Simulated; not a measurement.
# What PBEsol and HSE06 cost for SrTa7O19

The system is a supercell of composition SrTa7O19. A run at the HSE06 level (27 atoms, 1×1×1 shifted k mesh) finished in 1.7 min, on 8 threads of an Intel Xeon Platinum 8488C (Sapphire Rapids), building on an earlier run. Every run below took under five minutes.

Cell: 27 atoms, edges of 12.505, 6.727 and 13.272 Å, angles of 68.6°, 30.1° and 81.3°, 18.07 Å³ per atom. Single points with forces, computed with an electronic-structure code. Settings: a 1×1×1 shifted k mesh; spin-polarised; total moment held.
- PBEsol (plane waves to 550 eV with PAW (an earlier set)): 2.3 s on one NVIDIA H100 GPU and 2 threads of an AMD EPYC 7R13 (Zen 3); gap 0.85 eV, largest force 0.036 eV/Å, net moment 1.00 μB
- r²SCAN (plane waves to 500 eV with PAW (an earlier set)): 3.6 s on one NVIDIA H100 GPU and 2 threads of an AMD EPYC 7R13 (Zen 3); gap 1.45 eV, largest force 0.808 eV/Å, net moment 1.00 μB
- HSE06 (plane waves to 420 eV with PAW (an earlier set); started from an earlier run; also populations, field gradients and analysis of states): 1.7 min on 8 threads of an Intel Xeon Platinum 8488C (Sapphire Rapids); gap 2.67 eV, largest force 1.306 eV/Å, net moment 1.00 μB
- HSE06 (plane waves to 420 eV with PAW (an earlier set); started from an earlier run; also populations, field gradients and analysis of states): 35 s on one NVIDIA H100 GPU and 2 threads of an AMD EPYC 7R13 (Zen 3); gap 2.67 eV, largest force 1.306 eV/Å, net moment 1.00 μB

No ratio to PBEsol is drawn for r²SCAN, HSE06 (CPU) or HSE06 (GPU), since the runs differ in hardware or settings.

The HSE06 (CPU) run was launched with `dft run input.yaml --threads 8 --pin off --max-ram 19783MiB --backend cpu --events-out ev --progress --plain --runs-dir out`.

Each time is the wall time of a single run on a host shared with other jobs, which makes it rough. Other jobs may have used the GPU too. The program was a development build of December 2026, and later builds may differ in speed. With spin, its times can include a search for a lower state. Gaps lie between the cell's highest filled and lowest empty level on the k mesh. The 1×1×1 mesh is coarse, and a denser one would cost more. The results hold for the settings shown, and need not be converged.
